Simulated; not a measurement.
As7 at 2 levels of theory: results, times and hardware

As7 has 7 atoms, and is taken here with a charge of −1 and with spin multiplicity 3, which need not be its ground state. A run at the r²SCAN-D4/def2-SVP level (224 basis functions) finished in 7.5 s, on 4 threads of an AMD EPYC 9B45 (Zen 5), building on an earlier run. Every run below took under ten seconds.

Neighbour distances: As–As 2.38 to 2.59 Å. Single points, run with an electronic-structure code. Settings: def2-SVP (224 functions); unrestricted; no search from other starts. Each one ran with 4 threads of an AMD EPYC 9B45 (Zen 5).

Method     Energy (hartree)  Wall time  Notes
PBE-D4     −15647.10918      4.0 s
r²SCAN-D4  −15649.39594      7.5 s      started from an earlier run

No ratio is drawn from the two times, since the runs differ in settings. The highest filled level lies above zero in at least one run, where the extra charge is then held only by the finite basis.

The r²SCAN-D4 run was launched with:
    dft run in.yaml --threads 4 --pin off --events-out ev --progress --plain --max-ram 4787MiB

Each time is the wall time of a single run on a shared host, where other jobs can slow it. The program was a development build of December 2026, and later builds may differ in speed. The results hold for the settings shown, and need not be converged.
